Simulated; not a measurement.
# Rb2F3 at 3 levels of theory: results, times and hardware

Rb2F3 has 5 atoms, and is taken here with a charge of +1 and with spin multiplicity 1. A run at the PBE0-D4/def2-TZVP level (159 basis functions) took 7.0 s, on 4 threads of an Arm Neoverse V2, building on an earlier run.

Neighbour distances: Rb–Rb 3.75 Å, Rb–F 2.48 to 2.67 Å. Single points, computed with an electronic-structure code. Settings: def2-TZVP (159 functions); no search from other starts; core potential; started from an earlier run. Each one ran with 4 threads of an Arm Neoverse V2.
- PBE-D4: 4.2 s; energy −347.31467 hartree
- r²SCAN-D4: 9.5 s; energy −347.48709 hartree
- PBE0-D4: 7.0 s; energy −347.25151 hartree, HOMO–LUMO gap 1.08 eV

No ratio to PBE-D4 is drawn for r²SCAN-D4 or PBE0-D4, because of a start from an earlier run.

The PBE0-D4 run was launched with `dft run in.yaml --threads 4 --pin off --events-out ev --progress --plain --max-ram 3916MiB`.

Each time is the wall time of a single run on a host shared with other jobs, which makes it rough. The program was a development build of December 2026, and later builds may differ in speed. The results hold for the settings shown, and need not be converged.
